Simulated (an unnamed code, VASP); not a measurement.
# How long does r²SCAN take for LiTiAs?

The system is a crystal of composition LiTiAs. A relaxation of cell and atoms at the r²SCAN level (6 atoms, 6×6×2 k mesh) finished in 6.2 min in the unnamed code, on 1 thread of an Arm Neoverse V2.

Starting cell: 6 atoms, space group P6_3mc, edges of 3.596, 3.596 and 10.538 Å, angles of 90°, 90° and 60°, 19.67 Å³ per atom. Relaxation of cell and atoms, run with the unnamed code. Settings: plane waves to 500 eV with PAW; a 6×6×2 k mesh; spin-polarised. r²SCAN took 6.2 min on 1 thread of an Arm Neoverse V2. Result: relaxed volume 14.24 Å³/atom, no gap.

Another cell: 6 atoms, space group P6_3/mmc, edges of 4.146, 4.146 and 5.995 Å, angles of 90°, 90° and 60°, 14.88 Å³ per atom. Single point with forces, stress and populations, computed with VASP 6.6.1. Settings: plane waves to 750 eV with PAW (As, Li_sv, Ti_sv); a 6×6×2 k mesh; spin-polarised; RPBE. Result: no gap, pressure 0.1 GPa.

The r²SCAN run was launched with `dft run input.yaml --threads 1 --pin off --max-ram 2560MiB --backend cpu --events-out ev --progress --plain --runs-dir out`.

Each time is the wall time of a single run on a shared host, where other jobs can slow it. The times of the unnamed code are those of a development build of December 2026. With spin, its times can include a search for a lower state. The 6×6×2 mesh is coarse, and a denser one would cost more. The results hold for the settings shown, and need not be converged.
